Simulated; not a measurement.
# BSiH5S: results and run times by method

BSiH5S has 8 atoms, and is taken here as neutral and with spin multiplicity 1. A run at the CCSD(T)/def2-TZVPP level (185 basis functions) took 32 s, on 2 threads of an Arm Neoverse V1. Every run below took under a minute.

Neighbour distances: Si–S 1.97 Å, B–S 2.02 Å, Si–H 1.48 Å, B–H 1.21 Å. Single points, run with an electronic-structure code. Settings: def2-TZVPP (185 functions). Hardware for each run: 2 threads of an Arm Neoverse V1.
- PBE-D4: 2.1 s; energy −715.17200 hartree
- r²SCAN-D4: 4.8 s; energy −715.46484 hartree
- B3LYP-D4: 3.0 s; energy −715.59767 hartree
- PBE0-D4: 2.7 s; energy −715.23931 hartree, HOMO–LUMO gap 4.41 eV
- ωB97M-V: 9.5 s; energy −715.46425 hartree
- CCSD(T) (11 frozen orbitals): 32 s; energy −714.54133 hartree, correlation energy −0.49380 hartree

At the same numerical settings on the same kind of machine, r²SCAN-D4 took about 2.3 times as long as PBE-D4, ωB97M-V about 4.5 times and CCSD(T) about 15 times.

The CCSD(T) run was launched with `dft run in.yaml --threads 2 --pin off --events-out ev --progress --plain --max-ram 4352MiB`.

Each time is the wall time of a single run on a shared host, where other jobs can slow it. The program was a development build of December 2026, and later builds may differ in speed. Unless noted, its times include a search for a lower state from other starts. Results belong to these settings; their convergence is not shown here.
